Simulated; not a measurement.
# What PBE and CCSDT(Q) cost for Ge2HF

Ge2HF has 4 atoms, and is taken here with a charge of +1 and with spin multiplicity 2. A run at the CCSDT(Q)/cc-pVDZ level (73 basis functions) needed 1.8 min, on 1 thread of an Arm Neoverse V2.

Neighbour distances: Ge–Ge 2.68 Å, Ge–F 1.77 Å, Ge–H 1.60 Å. Single points, computed with an electronic-structure code. Settings: cc-pVDZ (73 functions). Each run used 1 thread of an Arm Neoverse V2.

| Method | Energy (hartree) | Correlation energy (hartree) | Wall time | Notes |
| --- | --- | --- | --- | --- |
| PBE | −4253.36468 | – | 10 s | unrestricted |
| r²SCAN | −4254.01043 | – | 34 s | unrestricted; also forces |
| HF | −4250.41711 | – | 12 s | unrestricted |
| B3LYP | −4254.17783 | – | 6.5 s | unrestricted |
| ωB97M-V | −4253.83192 | – | 29 s | unrestricted; also forces |
| ωB97X-V | −4253.65604 | – | 19 s | unrestricted |
| PBE-QIDH | −4252.64390 | – | 12 s | 29 frozen orbitals; unrestricted |
| MP2 | −4250.72879 | −0.31168 | 6.5 s | 29 frozen orbitals; unrestricted; no search from other starts; also forces |
| RPA@PBE | −4250.90200 | −0.54201 | 17 s | 29 frozen orbitals; unrestricted |
| MRCISD+Q(9,9) | −4250.76866 | – | 54 s | frozen core; restricted open-shell |
| CCSD(T) | −4250.76957 | −0.35246 | 37 s | 29 frozen orbitals; unrestricted; also forces |
| CCSDT(Q) | −4250.77178 | −0.35465 | 1.8 min | 29 frozen orbitals; unrestricted |

No ratio to PBE is drawn for the higher levels, because of different settings or searches for a lower state. CCSDT(Q) lies 2.21 millihartree below CCSD(T).

The CCSDT(Q) run was launched with `dft run in.yaml --threads 1 --pin off --events-out ev --progress --plain --max-ram 2393MiB`.

Times are wall-clock times, each measured once on a shared host, where other jobs can slow it. The times of the program are those of a development build of December 2026. Unless noted, its times include a search for a lower state from other starts. The results hold for the settings shown, and need not be converged.
